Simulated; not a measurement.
# What PBEsol and HSE06 cost for Si31C32Se

The system is a supercell of composition Si31C32Se with a charge of −1 per cell. A run at the HSE06 level (64 atoms, 1×1×1 shifted k mesh) took 4.1 min, on 7 threads of an Arm Neoverse V2. Every run below took under five minutes.

Cell: 64 atoms, edges of 8.714 Å, angles of 90°, 10.34 Å³ per atom. Single point with forces, populations and analysis of states, run with an electronic-structure code. Settings: plane waves to 420 eV with PAW; a 1×1×1 shifted k mesh; spin-polarised; symmetry off. HSE06 took 4.1 min on 7 threads of an Arm Neoverse V2. Result: largest force 0.152 eV/Å.

At one k point in this cell, the results of HSE06 may be off.

Starting cell: 64 atoms, edges of 8.714 Å, angles of 90°, 10.34 Å³ per atom. Its atoms' positions may differ from those above. Relaxation of the atoms, computed with an electronic-structure code. Further output: populations. Settings: plane waves to 420 eV with PAW; a 1×1×1 shifted k mesh; spin-polarised; symmetry off. PBEsol took 2.0 min on 7 threads of an Arm Neoverse V2. Result: gap 0.12 eV, net moment 1.00 μB.

The HSE06 run was launched with `dft run in.yaml --threads 7 --pin off --max-ram 13300MiB --runs-dir r --events-out ev --progress --plain`.

Each time is the wall time of a single run on a shared host, where other jobs can slow it. The times of the program are those of a development build of December 2026. With spin, its times can include a search for a lower state. Gaps lie between the cell's highest filled and lowest empty level on the k mesh. The 1×1×1 mesh is coarse, and a denser one would cost more. Some runs may not have reached the lowest state. The results hold for the settings shown, and need not be converged.
